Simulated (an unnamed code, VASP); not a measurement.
BiOBr: PBEsol and r²SCAN

The system is a crystal of composition BiOBr. A relaxation of cell and atoms at the r²SCAN+rVV10 level (6 atoms, 6×6×6 k mesh) needed 4.1 min in the unnamed code, on 2 threads of an Intel Xeon at 2.5 GHz (Skylake/Cascade Lake).

Starting cell: 6 atoms, space group R-3m, edges of 10.470 Å, angles of 21.9°, 23.25 Å³ per atom. Relaxation of cell and atoms, computed with the unnamed code. Further output: fields on a grid. Settings: plane waves to 500 eV with PAW; a 6×6×6 k mesh; no spin polarisation. r²SCAN+rVV10 took 4.1 min on 2 threads of an Intel Xeon at 2.5 GHz (Skylake/Cascade Lake). Result: relaxed volume 22.83 Å³/atom, gap 2.61 eV.

Another cell: 6 atoms, edges of 10.483, 10.493 and 10.480 Å, angles of 21.8°, 23.28 Å³ per atom. Single point with forces, stress and fields on a grid, computed with VASP 6.6.1. Settings: plane waves to 600 eV with PAW (Bi_d, Br, O); a 6×6×6 k mesh; no spin polarisation; PBEsol. Result: gap 2.36 eV, pressure 0.0 GPa, largest force 0.033 eV/Å.

The r²SCAN+rVV10 run was launched with:
    dft run input.yaml --threads 2 --pin off --max-ram 2211MiB --backend cpu --events-out ev --progress --plain --runs-dir out

Times are wall-clock times, each measured once on a shared host, where other jobs can slow it. The times of the unnamed code are those of a development build of December 2026. Gaps are read on the k mesh, which can miss the band edges. Results belong to these settings; their convergence is not shown here.
